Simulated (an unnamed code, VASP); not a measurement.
# What PBE and B3LYP cost for MoPt

The system is a crystal of composition MoPt. A relaxation of cell and atoms at the B3LYP level (2 atoms, 6×6×3 k mesh) took 41 s in the unnamed code, on one NVIDIA H100 GPU and 2 threads of an AMD EPYC 7R13 (Zen 3).

Starting cell: 2 atoms, space group P-6m2, edges of 2.821, 2.821 and 4.527 Å, angles of 90°, 90° and 120°, 15.61 Å³ per atom. Relaxations of cell and atoms, run with the unnamed code. Settings: no spin polarisation.

| Method | Basis | k mesh | Relaxed volume (Å³/atom) | Gap (eV) | Wall time | Hardware | Notes |
| --- | --- | --- | --- | --- | --- | --- | --- |
| PBE | PAW, 420 eV | 11×11×6 | 15.49 | none | 18 s | 2 threads, Arm Neoverse N1 |  |
| r²SCAN | PAW, 500 eV | 11×11×6 | 15.23 | none | 52 s | 2 threads, Arm Neoverse N1 |  |
| HF | PAW, 420 eV | 6×6×3 | 15.40 | none | 50 s | 1 × NVIDIA H100 + 2 threads, AMD EPYC 7R13 (Zen 3) |  |
| B3LYP | PAW, 420 eV | 6×6×3 | 15.72 | none | 41 s | 1 × NVIDIA H100 + 2 threads, AMD EPYC 7R13 (Zen 3) | also fields on a grid |
| HSE06 | PAW, 420 eV | 6×6×3 | 15.03 | none | 73 s | 1 × NVIDIA H100 + 2 threads, AMD EPYC 7R13 (Zen 3) |  |
| PBE0 | PAW, 420 eV | 6×6×3 | 15.05 | none | 50 s | 1 × NVIDIA H100 + 2 threads, AMD EPYC 7R13 (Zen 3) |  |

No ratio to PBE is drawn for the higher levels, since the runs differ in hardware or settings.

The cell is the same as at the start above. Single points with forces and stress, run with VASP 6.6.1. Settings: no spin polarisation.

| Method | Basis | k mesh | Gap (eV) | Pressure (GPa) | Hardware | Notes |
| --- | --- | --- | --- | --- | --- | --- |
| PBE | PAW (Mo_sv, Pt), 520 eV | 6×6×4 | none | −1.4 | 1 MPI rank, Intel Xeon Platinum 8375C (Ice Lake) | also fields on a grid |
| r²SCAN | PAW (Mo_sv, Pt), 520 eV | 9×9×4 | none | −5.2 | 1 MPI rank, AMD EPYC 9R45 (Zen 5) |  |
| HF | PAW (Mo_sv, Pt), 400 eV | 6×6×3 | none | −3.7 | 1 MPI rank, Intel Xeon Platinum 8375C (Ice Lake) | also fields on a grid |
| HSE06 | PAW (Mo_sv, Pt), 400 eV | 6×6×3 | none | −10.1 | 1 MPI rank, Intel Xeon Platinum 8375C (Ice Lake) | also fields on a grid |

Each step of the HSE06 (VASP) run was launched with `mpirun -np 1 vasp_std > vasp.out`.

Times are wall-clock times, each measured once on a shared host, where other jobs can slow it. Other jobs may have used the GPU too. The unnamed code was a development build of December 2026, and later builds may differ in speed. The 6×6×3 mesh is coarse, and a denser one would cost more. Results belong to these settings; their convergence is not shown here.
